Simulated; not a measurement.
# GaAlSi2H3: results and run times by method

GaAlSi2H3 has 7 atoms, and is taken here with a charge of +1 and with spin multiplicity 1. A run at the r²SCAN-D4/def2-SVP level (101 basis functions) needed 1.3 s, on 1 thread of an AMD EPYC 9R45 (Zen 5). Every run below took under ten seconds.

Neighbour distances: Si–Si 2.24 Å, Al–Si 2.42 to 2.50 Å, Si–H 1.50 Å, Al–H 1.70 Å. No bond of normal length joins AlSi2H3 and Ga, which come within 2.44 Å. Single points, computed with an electronic-structure code. Each one ran with 1 thread of an AMD EPYC 9R45 (Zen 5).

| Method | Basis | Energy (hartree) | HOMO–LUMO gap (eV) | Wall time | Notes |
| --- | --- | --- | --- | --- | --- |
| r²SCAN-D4 | def2-SVP (101 functions) | −2747.13055 | 1.05 | 1.3 s | no search from other starts |
| HF | STO-3G (48 functions) | −2712.41387 | – | 1.9 s |  |

No ratio is drawn from the two times, since the runs differ in settings.

The r²SCAN-D4/def2-SVP run was launched with `dft run input.yaml --threads 1 --pin off --max-ram 2610MiB --events-out events.jsonl --progress --plain --runs-dir runs`.

Times are wall-clock times, each measured once on a shared host, where other jobs can slow it. The times of the program are those of a development build of December 2026. Unless noted, its times include a search for a lower state from other starts. The results hold for the settings shown, and need not be converged.
